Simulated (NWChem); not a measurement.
# What HF and B3LYP cost for C3H5O

C3H5O (SMILES CC1[CH]O1) has 9 atoms, and is taken here as neutral and with spin multiplicity 2. A run at the B3LYP/6-31G* level (70 basis functions) needed 69 s in NWChem, on 1 thread of an Intel Xeon 6975P-C (Granite Rapids).

Neighbour distances: C–O 1.36 to 1.43 Å, C–C 1.45 to 1.51 Å, C–H 1.07 to 1.09 Å. Single points with forces, run with NWChem 7.3.0. Settings: unrestricted. Each run used 1 thread of an Intel Xeon 6975P-C (Granite Rapids).

| Method | Basis | Energy (hartree) | Dipole (D) | Wall time | Notes |
| --- | --- | --- | --- | --- | --- |
| HF | 3-21G (46 functions) | −190.18184 | 2.35 | 3.6 s |  |
| B3LYP | 6-31G* (70 functions) | −192.43426 | 1.64 | 69 s | Cartesian functions |

No ratio is drawn from the two times, since the runs differ in settings.

The B3LYP/6-31G* run was launched with `nwchem input.nw > input.out`.

Times are wall-clock times, each measured once on a host shared with other jobs, which makes it rough. The results hold for the settings shown, and need not be converged.
